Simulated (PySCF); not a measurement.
# The cost of calculations on C3N3Tb

C3N3Tb has 7 atoms, and is taken here as neutral and with spin multiplicity 1. A run at the B3LYP level (117 basis functions) needed 6.4 s in PySCF, on 2 threads of an Arm Neoverse V1, building on an earlier run.

Neighbour distances: Tb–C 2.36 Å, C–N 1.18 Å. Single points with forces, computed with PySCF 2.14.0. Settings: Tb lcecp-1-SVP with ECP54, C def2-SVP, N def2-SVP (117 functions); density fitting; 8 f electrons in the core, outside the multiplicity; started from an earlier run. Each run used 2 threads of an Arm Neoverse V1.

| Method | Energy (hartree) | HOMO–LUMO gap (eV) | Wall time |
| --- | --- | --- | --- |
| BLYP | −314.75638 | 3.52 | 6.5 s |
| revPBE | −314.80916 | 3.71 | 6.0 s |
| B3LYP | −314.84911 | 5.43 | 6.4 s |
| CAM-B3LYP | −314.66395 | 8.27 | 8.5 s |

No ratio to BLYP is drawn for B3LYP or CAM-B3LYP, because of a start from an earlier run.

The B3LYP run was launched with `OMP_NUM_THREADS=2 python run.py`.

Each time is the wall time of a single run on a host shared with other jobs, which makes it rough. Results belong to these settings; their convergence is not shown here.
